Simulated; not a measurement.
CAlBrO at 2 levels of theory: results, times and hardware

CAlBrO has 4 atoms, and is taken here with a charge of −1 and with spin multiplicity 2. A run at the r²SCAN-D4/def2-SVPD level (108 basis functions) needed 4.8 s, on 2 threads of an Arm Neoverse V2. Every run below took under ten seconds.

Neighbour distances: Al–Br 2.51 Å, Al–O 1.91 Å, Al–C 2.00 Å, C–O 1.29 Å. Single points, computed with an electronic-structure code. Settings: unrestricted. Each one ran with 2 threads of an Arm Neoverse V2.

Method     Basis                      Energy (hartree)  Wall time  Notes
r²SCAN-D4  def2-SVPD (108 functions)  −2929.38702       4.8 s      no search from other starts
HF         STO-3G (37 functions)      −2894.74616       0.96 s

No cost ratio is given, since the runs differ in settings.

The r²SCAN-D4/def2-SVPD run was launched with:
    dft run input.yaml --threads 2 --pin off --max-ram 4350MiB --events-out events.jsonl --progress --plain --runs-dir runs

Each time is the wall time of a single run on a host shared with other jobs, which makes it rough. The times of the program are those of a development build of December 2026. Unless noted, its times include a search for a lower state from other starts. Results belong to these settings; their convergence is not shown here.
